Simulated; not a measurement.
CH5BO: results and run times by method

CH5BO (SMILES [BH][OH+]C) has 8 atoms, and is taken here with a charge of +1 and with spin multiplicity 2. A run at the r²SCAN-D4/def2-SVP level (67 basis functions) took 1.1 s, on 1 thread of an Intel Xeon 6975P-C (Granite Rapids).

Neighbour distances include: C–O 1.48 Å, B–O 1.33 Å, O–H 0.97 Å, C–H 1.09 Å. Single points, computed with an electronic-structure code. Settings: unrestricted. Each one ran with 1 thread of an Intel Xeon 6975P-C (Granite Rapids).

Method     Basis                    Energy (hartree)  Wall time  Notes
r²SCAN-D4  def2-SVP (67 functions)  −140.61689        1.1 s      no search from other starts
HF         STO-3G (20 functions)    −138.27636        0.12 s

No cost ratio is given, since the runs differ in settings.

The r²SCAN-D4/def2-SVP run was launched with:
    dft run input.yaml --threads 1 --pin off --max-ram 2610MiB --events-out events.jsonl --progress --plain --runs-dir runs

Times are wall-clock times, each measured once on a host shared with other jobs, which makes it rough. The times of the program are those of a development build of December 2026. Unless noted, its times include a search for a lower state from other starts. The results hold for the settings shown, and need not be converged.
